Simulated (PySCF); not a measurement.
# C2H4BF2NO: results and run times by method

C2H4BF2NO has 11 atoms, and is taken here as neutral and with spin multiplicity 1. An NMR calculation at the PBE0/pcSseg-1 level (139 basis functions) took 11 s in PySCF, on 1 thread of an Arm Neoverse V1. Every run below took under a minute.

Neighbour distances include: C–O 1.24 Å, B–F 1.36 Å, B–O 1.65 Å, C–N 1.31 to 1.45 Å. NMR calculations, run with PySCF 2.14.0 (with in-house routines). Settings: pcSseg-1 (139 functions); density fitting. Hardware for each run: 1 thread of an Arm Neoverse V1.

| Method | Mean C shielding (ppm) | Mean H shielding (ppm) | HOMO–LUMO gap (eV) | Wall time | Notes |
| --- | --- | --- | --- | --- | --- |
| revPBE | 84.0 | 27.16 | 5.15 | 19 s | also field gradients |
| PBE0 | 84.4 | 27.05 | 7.79 | 11 s |  |
| X3LYP | 78.7 | 27.17 | 7.45 | 11 s |  |

No ratio to revPBE is drawn for PBE0 or X3LYP, since the runs differ in settings.

Times are wall-clock times, each measured once on a host shared with other jobs, which makes it rough. Results belong to these settings; their convergence is not shown here.
